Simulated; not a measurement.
# How long does HSE06 take for Li16SO7?

The system is a periodic cell of composition Li16SO7. A run at the HSE06 level (96 atoms, 1×1×1 shifted k mesh) needed 69 s, on one NVIDIA H100 GPU and 2 threads of an AMD EPYC 7R13 (Zen 3).

Cell: 96 atoms, space group Pm, edges of 9.462 Å, angles of 90°, 8.83 Å³ per atom. Single point with forces, populations and analysis of states, run with an electronic-structure code. Settings: plane waves to 420 eV with PAW; a 1×1×1 shifted k mesh; no spin polarisation; symmetry off. HSE06 took 69 s on one NVIDIA H100 GPU and 2 threads of an AMD EPYC 7R13 (Zen 3). Result: gap 5.91 eV, largest force 0.037 eV/Å.

Starting cell: 96 atoms, space group P1, edges of 9.418 Å, angles of 90°, 8.70 Å³ per atom. Relaxation of the atoms and part of the cell, run with an electronic-structure code. Further output: populations and fields on a grid. Settings: plane waves to 420 eV with PAW; a 1×1×1 shifted k mesh; no spin polarisation; symmetry off. PBEsol took 46 s on one NVIDIA H100 GPU and 2 threads of an AMD EPYC 7R13 (Zen 3). Result: relaxed volume 8.83 Å³/atom, gap 4.44 eV.

A busy host probably lengthened the run of PBEsol.

The HSE06 run was launched with `dft run in.yaml --threads 2 --pin off --max-ram 30400MiB --runs-dir r --events-out ev --progress --plain --backend cuda --devices 0, --max-vram 18GiB`.

Times are wall-clock times, each measured once on a host shared with other jobs, which makes it rough. Other jobs may have used the GPU too. The times of the program are those of a development build of December 2026. Gaps are read on the k mesh, which can miss the band edges. The results hold for the settings shown, and need not be converged.
